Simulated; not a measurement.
# Timings for Y32N32O: r²SCAN and HSE06

The system is a supercell of composition Y32N32O with a charge of −1 per cell. A run at the HSE06 level (65 atoms, 1×1×1 shifted k mesh) took 30 s, on one NVIDIA GB200 GPU and 8 threads of an Arm Neoverse V2. Every run below took under a minute.

Cell: 65 atoms, edges of 9.713 Å, angles of 90°, 14.10 Å³ per atom. Single points with forces, populations and analysis of states, run with an electronic-structure code. Settings: a 1×1×1 shifted k mesh; spin-polarised; symmetry off. Each run used one NVIDIA GB200 GPU and 8 threads of an Arm Neoverse V2.
- r²SCAN (plane waves to 500 eV with PAW): 7.0 s; gap 0.96 eV, largest force 0.238 eV/Å, net moment 1.00 μB
- HSE06 (plane waves to 420 eV with PAW): 30 s; gap 1.78 eV, largest force 0.511 eV/Å, net moment 1.00 μB

No ratio is drawn from the two times, since the runs differ in settings.

Starting cell: 65 atoms, edges of 9.713 Å, angles of 90°, 14.10 Å³ per atom. Its atoms' positions may differ from those above. Relaxation of the atoms, computed with an electronic-structure code. Further output: populations and analysis of states. Settings: plane waves to 420 eV with PAW; a 1×1×1 shifted k mesh; spin-polarised; symmetry off. HSE06 took 50 s on one NVIDIA GB200 GPU and 8 threads of an Arm Neoverse V2. Result: gap 1.99 eV, net moment 1.00 μB.

The HSE06 (single point) run was launched with `dft run in.yaml --threads 8 --pin off --max-ram 118750MiB --runs-dir r --events-out ev --progress --plain --backend cuda --devices 0, --max-vram 170GiB`.

Times are wall-clock times, each measured once on a shared host, where other jobs can slow it. Other jobs may have used the GPU too. The program was a development build of December 2026, and later builds may differ in speed. With spin, its times can include a search for a lower state. Gaps lie between the cell's highest filled and lowest empty level on the k mesh. The results hold for the settings shown, and need not be converged.
